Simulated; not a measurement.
# How long does CCSD(T) take for CAlO?

CAlO has 3 atoms, and is taken here with a charge of +1 and with spin multiplicity 3, which need not be its ground state. A run at the CCSD(T)/def2-QZVPP level (184 basis functions) needed 27 s, on 4 threads of an Intel Xeon at 2.6 GHz. Every run below took under a minute.

Neighbour distances: Al–O 1.82 Å, C–O 1.18 Å. Single points, computed with an electronic-structure code.

| Method | Basis | Energy (hartree) | Correlation energy (hartree) | Wall time | Hardware | Notes |
| --- | --- | --- | --- | --- | --- | --- |
| PBE | cc-pVDZ (46 functions) | −355.07183 | – | 3.7 s | 1 thread, Arm Neoverse V2 | unrestricted |
| B97M-V | cc-pVDZ (46 functions) | −355.25225 | – | 21 s | 1 thread, Arm Neoverse V2 | unrestricted |
| r²SCAN | cc-pVDZ (46 functions) | −355.25074 | – | 14 s | 1 thread, Arm Neoverse V2 | unrestricted; also forces |
| HF | cc-pVDZ (46 functions) | −354.30305 | – | 0.48 s | 1 thread, Arm Neoverse V2 | unrestricted |
| B3LYP | cc-pVDZ (46 functions) | −355.34839 | – | 3.1 s | 1 thread, Arm Neoverse V2 | unrestricted |
| r²SCAN0 | cc-pVDZ (46 functions) | −355.22569 | – | 6.0 s | 1 thread, Arm Neoverse V2 | unrestricted |
| ωB97M-V | cc-pVDZ (46 functions) | −355.28551 | – | 6.5 s | 1 thread, Arm Neoverse V2 | unrestricted; also forces |
| B2PLYP | cc-pVDZ (46 functions) | −355.11869 | – | 2.2 s | 1 thread, Arm Neoverse V2 | 7 frozen orbitals; unrestricted |
| MP2 | cc-pVDZ (46 functions) | −354.59089 | −0.28830 | 1.4 s | 1 thread, Arm Neoverse V2 | 7 frozen orbitals; restricted open-shell; also forces |
| RPA@PBE | cc-pVDZ (46 functions) | −354.75330 | −0.49319 | 6.0 s | 1 thread, Arm Neoverse V2 | 7 frozen orbitals; unrestricted |
| SC-NEVPT2(6,5) | def2-SVP (46 functions) | −354.41295 | – | 3.1 s | 1 thread, Arm Neoverse V2 | frozen core; restricted open-shell |
| CCSD(T) | cc-pVDZ (46 functions) | −354.61821 | −0.31516 | 6.0 s | 1 thread, Arm Neoverse V2 | 7 frozen orbitals; unrestricted; also forces |
| CCSD(T) | cc-pVTZ (94 functions) | −354.73152 | −0.38726 | 6.0 s | 1 × NVIDIA H100 + 2 threads, AMD EPYC 7R13 (Zen 3) | 7 frozen orbitals; unrestricted; also forces |
| CCSD(T) | def2-QZVPP (184 functions) | −354.76878 | −0.41044 | 27 s | 4 threads, Intel Xeon at 2.6 GHz | 7 frozen orbitals; unrestricted |
| CCSDT(Q) | cc-pVDZ (46 functions) | −354.62014 | −0.31708 | 29 s | 1 thread, Arm Neoverse V2 | 7 frozen orbitals; unrestricted |

No ratio to PBE/cc-pVDZ is drawn for the higher levels, because of different hardware or settings or searches for a lower state. CCSDT(Q)/cc-pVDZ lies 1.93 millihartree below CCSD(T)/cc-pVDZ.

The CCSD(T)/def2-QZVPP run was launched with `dft run in.yaml --threads 4 --pin off --events-out ev --progress --plain --max-ram 9574MiB`.

Times are wall-clock times, each measured once on a host shared with other jobs, which makes it rough. Other jobs may have used the GPU too. The times of the program are those of a development build of December 2026. Unless noted, its times include a search for a lower state from other starts. The results hold for the settings shown, and need not be converged.
